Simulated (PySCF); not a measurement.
# C3H3N2: results and run times by method

C3H3N2 (SMILES [c-]1ccn[nH]1) has 8 atoms, and is taken here with a charge of −1 and with spin multiplicity 1. A run at the PBE0-D3(BJ)/ma-def2-TZVP level (193 basis functions) took 5.5 s in PySCF, on 1 thread of an Arm Neoverse V1. Every run below took under a minute.

Neighbour distances include: N–N 1.36 Å, C–N 1.33 to 1.36 Å, C–C 1.41 to 1.42 Å, N–H 1.01 Å. Single points, computed with PySCF 2.14.0 (with in-house routines). Settings: ma-def2-TZVP (193 functions); density fitting. Hardware for each run: 1 thread of an Arm Neoverse V1.
- BLYP-D3(BJ): 15 s; energy −225.60675 hartree, HOMO–LUMO gap 2.23 eV
- BP86-D3(BJ): 15 s; energy −225.68234 hartree, HOMO–LUMO gap 2.56 eV
- LC-ωPBE: 14 s; energy −225.50217 hartree, HOMO–LUMO gap 7.53 eV
- PBE0-D3(BJ): 5.5 s; energy −225.40469 hartree, HOMO–LUMO gap 3.92 eV

With matching settings and hardware, PBE0-D3(BJ) took about 0.37 times as long as BLYP-D3(BJ). A ratio under one can come from fewer iterations or a quieter host. The highest filled level lies above zero in at least one run, where the extra charge is then held only by the finite basis.

Each time is the wall time of a single run on a host shared with other jobs, which makes it rough. Results belong to these settings; their convergence is not shown here.
